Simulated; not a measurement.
# How long does PBE0 take for C2H3BMg?

C2H3BMg has 7 atoms, and is taken here as neutral and with spin multiplicity 1. A geometry optimisation at the PBE0-D4/def2-TZVP level (143 basis functions) needed 30 s, on 2 threads of an AMD EPYC 7B13 (Zen 3). Every run below took under a minute.

Neighbour distances at the start include: Mg–C 2.61 Å, Mg–B 2.11 Å, C–C 1.22 Å, B–C 1.49 Å. Geometry optimisations, run with an electronic-structure code.
- r²SCAN-D4 (def2-SVP, 75 functions; no search from other starts): 31 s on 2 threads of an Arm Neoverse N1; energy −302.57538 hartree, dipole 0.87 D
- B3LYP-D4 (def2-SVP, 75 functions): 23 s on 1 thread of an Intel Xeon 6975P-C (Granite Rapids); energy −302.71213 hartree, dipole 0.93 D
- PBE0-D4 (def2-TZVP, 143 functions): 30 s on 2 threads of an AMD EPYC 7B13 (Zen 3); energy −302.61513 hartree, dipole 0.85 D

No ratio to r²SCAN-D4/def2-SVP is drawn for B3LYP-D4/def2-SVP or PBE0-D4/def2-TZVP, since the runs differ in hardware and settings.

The PBE0-D4/def2-TZVP run was launched with `dft run in.yaml --threads 2 --pin off --events-out ev --progress --plain --max-ram 4352MiB`.

Each time is the wall time of a single run on a shared host, where other jobs can slow it. The times of the program are those of a development build of December 2026. Unless noted, its times include a search for a lower state from other starts. Results belong to these settings; their convergence is not shown here.
